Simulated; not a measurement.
# How long does PBE0 take for PbS3?

PbS3 has 4 atoms, and is taken here as neutral and with spin multiplicity 3, which need not be its ground state. A run at the PBE0-D4/def2-TZVPD level (194 basis functions) took 16 s, on 4 threads of an Arm Neoverse V2. Every run below took under a minute.

Neighbour distances: Pb–S 2.42 to 3.02 Å, S–S 2.03 Å. Single points, computed with an electronic-structure code. Settings: def2-TZVPD (194 functions); unrestricted; no search from other starts; core potential. Hardware for each run: 4 threads of an Arm Neoverse V2.
- PBE-D4 (started from an earlier run): 4.8 s; energy −1387.05910 hartree
- r²SCAN-D4 (started from an earlier run): 21 s; energy −1387.53055 hartree
- PBE0-D4: 16 s; energy −1387.10050 hartree

No ratio to PBE-D4 is drawn for r²SCAN-D4 or PBE0-D4, because of different settings or a start from an earlier run.

The PBE0-D4 run was launched with `dft run in.yaml --threads 4 --pin off --events-out ev --progress --plain --max-ram 4787MiB`.

Times are wall-clock times, each measured once on a shared host, where other jobs can slow it. The times of the program are those of a development build of December 2026. The results hold for the settings shown, and need not be converged.
